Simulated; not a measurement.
# What PBE and PBE0 cost for C2H4Ge

C2H4Ge has 7 atoms, and is taken here with a charge of −1 and with spin multiplicity 2. A run at the PBE0-D4/def2-TZVPD level (164 basis functions) finished in 25 s, on 4 threads of an Arm Neoverse V1, building on an earlier run.

Neighbour distances: Ge–C 1.90 Å, C–C 1.21 Å, Ge–H 1.53 Å, C–H 1.06 Å. Single points, run with an electronic-structure code. Settings: def2-TZVPD (164 functions); unrestricted; no search from other starts; started from an earlier run. Hardware for each run: 4 threads of an Arm Neoverse V1.
- PBE-D4: 12 s; energy −2155.10489 hartree
- r²SCAN-D4: 16 s; energy −2155.46247 hartree
- PBE0-D4: 25 s; energy −2155.16105 hartree

No ratio to PBE-D4 is drawn for r²SCAN-D4 or PBE0-D4, because of a start from an earlier run. The highest filled level lies above zero in at least one run, where the extra charge is then held only by the finite basis.

The PBE0-D4 run was launched with `dft run in.yaml --threads 4 --pin off --events-out ev --progress --plain --max-ram 3916MiB`.

Times are wall-clock times, each measured once on a host shared with other jobs, which makes it rough. The times of the program are those of a development build of December 2026. The results hold for the settings shown, and need not be converged.
